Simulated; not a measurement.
# The cost of calculations on CH5B2N

CH5B2N has 9 atoms, and is taken here as neutral and with spin multiplicity 1. A run at the CCSD(T)/def2-TZVPP level (194 basis functions) finished in 28 s, on 2 threads of an Intel Xeon Platinum 8488C (Sapphire Rapids). Every run below took under a minute.

Neighbour distances: B–N 1.25 to 1.41 Å, B–C 1.56 Å, C–H 1.09 to 1.10 Å, B–H 1.17 to 1.20 Å. Single points, run with an electronic-structure code. Settings: def2-TZVPP (194 functions). Hardware for each run: 2 threads of an Intel Xeon Platinum 8488C (Sapphire Rapids).
- PBE-D4: 1.2 s; energy −145.44761 hartree
- r²SCAN-D4: 2.0 s; energy −145.56381 hartree
- B3LYP-D4: 1.8 s; energy −145.68385 hartree
- PBE0-D4: 1.6 s; energy −145.46878 hartree, HOMO–LUMO gap 6.45 eV
- ωB97M-V: 4.6 s; energy −145.58643 hartree
- CCSD(T) (4 frozen orbitals): 28 s; energy −145.31934 hartree, correlation energy −0.62303 hartree

At the same numerical settings on the same kind of machine, r²SCAN-D4 took about 1.6 times as long as PBE-D4, ωB97M-V about 3.6 times and CCSD(T) about 22 times.

The CCSD(T) run was launched with `dft run in.yaml --threads 2 --pin off --events-out ev --progress --plain --max-ram 4352MiB`.

Times are wall-clock times, each measured once on a host shared with other jobs, which makes it rough. The program was a development build of December 2026, and later builds may differ in speed. Unless noted, its times include a search for a lower state from other starts. The results hold for the settings shown, and need not be converged.
